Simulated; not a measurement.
# What PBE and CCSDT(Q) cost for CAlP

CAlP has 3 atoms, and is taken here as neutral and with spin multiplicity 3, which need not be its ground state. A run at the CCSDT(Q)/cc-pVTZ level (98 basis functions) took 27 s, on one NVIDIA H100 GPU and 2 threads of an AMD EPYC 7R13 (Zen 3). Every run below took under five minutes.

Neighbour distances: C–P 1.57 Å, Al–C 1.85 Å. Single points, run with an electronic-structure code. Settings: unrestricted.

| Method | Basis | Energy (hartree) | Correlation energy (hartree) | Wall time | Hardware | Notes |
| --- | --- | --- | --- | --- | --- | --- |
| PBE | cc-pVTZ (98 functions) | −621.44514 | – | 2.5 s | 1 × NVIDIA H100 + 2 threads, AMD EPYC 7R13 (Zen 3) |  |
| revPBE | cc-pVTZ (98 functions) | −621.66290 | – | 2.1 s | 1 × NVIDIA H100 + 2 threads, AMD EPYC 7R13 (Zen 3) |  |
| r²SCAN | cc-pVTZ (98 functions) | −621.71127 | – | 3.9 s | 1 × NVIDIA H100 + 2 threads, AMD EPYC 7R13 (Zen 3) |  |
| HF | cc-pVTZ (98 functions) | −620.45025 | – | 8.5 s | 1 thread, AMD EPYC 7R13 (Zen 3) |  |
| B3LYP | cc-pVTZ (98 functions) | −621.81853 | – | 2.3 s | 1 × NVIDIA H100 + 2 threads, AMD EPYC 7R13 (Zen 3) |  |
| PBE0 | cc-pVTZ (98 functions) | −621.48936 | – | 3.1 s | 1 × NVIDIA H100 + 2 threads, AMD EPYC 7R13 (Zen 3) |  |
| ωB97M-V | cc-pVTZ (98 functions) | −621.72864 | – | 1.9 s | 1 × NVIDIA H100 + 2 threads, AMD EPYC 7R13 (Zen 3) |  |
| B2PLYP | cc-pVTZ (98 functions) | −621.51310 | – | 2.1 s | 1 × NVIDIA H100 + 2 threads, AMD EPYC 7R13 (Zen 3) | 11 frozen orbitals |
| MP2 | cc-pVDZ (50 functions) | −620.64898 | −0.23011 | 4.9 s | 1 thread, Arm Neoverse V2 | 11 frozen orbitals; density fitting; also forces |
| RPA@PBE | cc-pVTZ (98 functions) | −620.96792 | −0.56398 | 3.5 s | 1 × NVIDIA H100 + 2 threads, AMD EPYC 7R13 (Zen 3) | 11 frozen orbitals |
| CCSD(T) | cc-pVTZ (98 functions) | −620.80125 | −0.35098 | 12 s | 1 × NVIDIA H100 + 2 threads, AMD EPYC 7R13 (Zen 3) | 11 frozen orbitals |
| CCSD(T) | def2-QZVPP (197 functions) | −620.83254 | −0.37032 | 78 s | 4 threads, Intel Xeon 6975P-C (Granite Rapids) | 11 frozen orbitals |
| CCSDT(Q) | cc-pVTZ (98 functions) | −620.80667 | −0.35641 | 27 s | 1 × NVIDIA H100 + 2 threads, AMD EPYC 7R13 (Zen 3) | 11 frozen orbitals |

No ratio to PBE/cc-pVTZ is drawn for the higher levels, because of different hardware or settings or searches for a lower state. ⟨S²⟩ of the unrestricted determinant reaches 2.54, against 2.00 for a pure spin state. CCSDT(Q)/cc-pVTZ lies 5.42 millihartree below CCSD(T)/cc-pVTZ. The T1 diagnostic reaches 0.091, so coupled cluster is less dependable here than usual.

The CCSDT(Q)/cc-pVTZ run was launched with `dft run in.yaml --threads 2 --pin off --events-out ev --progress --plain --max-ram 16896MiB --backend cuda --devices 0, --max-vram 18GiB`.

Each time is the wall time of a single run on a host shared with other jobs, which makes it rough. Other jobs may have used the GPU too. The times of the program are those of a development build of December 2026. Unless noted, its times include a search for a lower state from other starts. The results hold for the settings shown, and need not be converged.
